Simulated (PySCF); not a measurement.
# CH4BCl2Na: results and run times by method

CH4BCl2Na has 9 atoms, and is taken here as neutral and with spin multiplicity 1. A run at the PBE0-D3(BJ)/ma-def2-TZVP level (212 basis functions) finished in 14 s in PySCF, on 1 thread of an Intel Xeon at 2.7 GHz. Every run below took under a minute.

Neighbour distances include: Na–Cl 2.54 Å, B–Cl 1.95 to 1.96 Å, Na–B 2.81 Å, B–C 1.60 Å. Single points, run with PySCF 2.14.0 (with in-house routines). Settings: density fitting. Hardware for each run: 1 thread of an Intel Xeon at 2.7 GHz.

| Method | Basis | Energy (hartree) | HOMO–LUMO gap (eV) | Dipole (D) | Wall time |
| --- | --- | --- | --- | --- | --- |
| B3LYP | 6-31G (65 functions) | −1148.15141 | 5.37 | 7.39 | 3.4 s |
| PBE0-D3(BJ) | ma-def2-TZVP (212 functions) | −1147.76767 | 6.06 | 7.03 | 14 s |

No ratio is drawn from the two times, since the runs differ in settings.

Each time is the wall time of a single run on a host shared with other jobs, which makes it rough. The results hold for the settings shown, and need not be converged.
